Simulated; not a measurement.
# What PBE and HSE06 cost for Ca3SiO

The system is a crystal of composition Ca3SiO. A run at the HSE06 level (10 atoms, 4×4×4 k mesh) finished in 3.0 min, on 4 threads of an Arm Neoverse V2.

Cell: 10 atoms, space group Imma, edges of 6.643 Å, angles of 120.1°, 90.1° and 119.8°, 20.74 Å³ per atom. Single points with forces, stress and bands on a path, computed with an electronic-structure code. Settings: no spin polarisation. Each one ran with 4 threads of an Arm Neoverse V2.

| Method | Basis | k mesh | Gap (eV) | Pressure (GPa) | Largest force (eV/Å) | Wall time | Notes |
| --- | --- | --- | --- | --- | --- | --- | --- |
| PBE | PAW, 420 eV | 6×6×6 | 0.06 | 0.8 | 0.020 | 12 s |  |
| r²SCAN | PAW, 500 eV | 6×6×6 | 0.29 | 0.0 | 0.001 | 15 s |  |
| HSE06 | PAW, 420 eV | 4×4×4 | 0.58 | 0.3 | 0.003 | 3.0 min | also fields on a grid |

No ratio to PBE is drawn for r²SCAN or HSE06, since the runs differ in settings.

Starting cell: 10 atoms, space group Imma, edges of 6.587 Å, angles of 120°, 90.1° and 119.8°, 20.23 Å³ per atom. Relaxation of cell and atoms, run with an electronic-structure code. Settings: plane waves to 500 eV with PAW; a 6×6×6 k mesh; no spin polarisation. r²SCAN+rVV10 took 56 s on 4 threads of an AMD EPYC 7R13 (Zen 3). Result: relaxed volume 20.55 Å³/atom, gap 0.25 eV.

The HSE06 run was launched with `dft run input.yaml --threads 4 --pin off --max-ram 6451MiB --backend cpu --events-out ev --progress --plain --runs-dir out`.

Times are wall-clock times, each measured once on a shared host, where other jobs can slow it. The times of the program are those of a development build of December 2026. Gaps are read on the k mesh, which can miss the band edges. The results hold for the settings shown, and need not be converged.
